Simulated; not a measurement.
# CH4BFSe: results and run times by method

CH4BFSe (SMILES CB=[Se].F) has 8 atoms, and is taken here as neutral and with spin multiplicity 1. A run at the r²SCAN-D4/def2-SVP level (94 basis functions) finished in 1.4 s, on 2 threads of an Arm Neoverse V1. Every run below took under ten seconds.

Neighbour distances: B–Se 1.71 Å, B–C 1.53 Å, F–H 0.94 Å, C–H 1.09 Å. No bond of normal length joins CH3BSe and HF, which come within 2.58 Å. Single points, run with an electronic-structure code. Hardware for each run: 2 threads of an Arm Neoverse V1.

| Method | Basis | Energy (hartree) | Wall time | Notes |
| --- | --- | --- | --- | --- |
| r²SCAN-D4 | def2-SVP (94 functions) | −2566.26692 | 1.4 s | no search from other starts |
| HF | STO-3G (37 functions) | −2535.67871 | 0.14 s |  |

No ratio is drawn from the two times, since the runs differ in settings.

The r²SCAN-D4/def2-SVP run was launched with `dft run input.yaml --threads 2 --pin off --max-ram 4350MiB --events-out events.jsonl --progress --plain --runs-dir runs`.

Times are wall-clock times, each measured once on a host shared with other jobs, which makes it rough. The program was a development build of December 2026, and later builds may differ in speed. Unless noted, its times include a search for a lower state from other starts. Results belong to these settings; their convergence is not shown here.
